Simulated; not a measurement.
# How long does r²SCAN take for TiMo4?

The system is a crystal of composition TiMo4. A run at the r²SCAN level (5 atoms, 14×14×14 k mesh) needed 91 s, on 1 thread of an Arm Neoverse V2. Every run below took under five minutes.

Starting cell: 5 atoms, space group I4/mmm, edges of 5.199 Å, angles of 129.9°, 129.9° and 73.6°, 16.15 Å³ per atom. Relaxation of cell and atoms, run with an electronic-structure code. Settings: plane waves to 420 eV with PAW; a 5×5×5 k mesh; no spin polarisation. PBE took 36 s on 1 thread of an Arm Neoverse V2. Result: relaxed volume 17.48 Å³/atom, no gap.

Another cell: 5 atoms, space group I4/mmm, edges of 8.237 Å, angles of 157.9°, 157.9° and 31.4°, 15.80 Å³ per atom. Single point with forces and stress, computed with an electronic-structure code. Settings: plane waves to 500 eV with PAW; a 14×14×14 k mesh; no spin polarisation. r²SCAN took 91 s on 1 thread of an Arm Neoverse V2. Result: no gap, pressure −2.5 GPa, largest force 0.150 eV/Å.

The r²SCAN run was launched with `dft run input.yaml --threads 1 --pin off --max-ram 2560MiB --backend cpu --events-out ev --progress --plain --runs-dir out`.

Times are wall-clock times, each measured once on a host shared with other jobs, which makes it rough. The times of the program are those of a development build of December 2026. The results hold for the settings shown, and need not be converged.
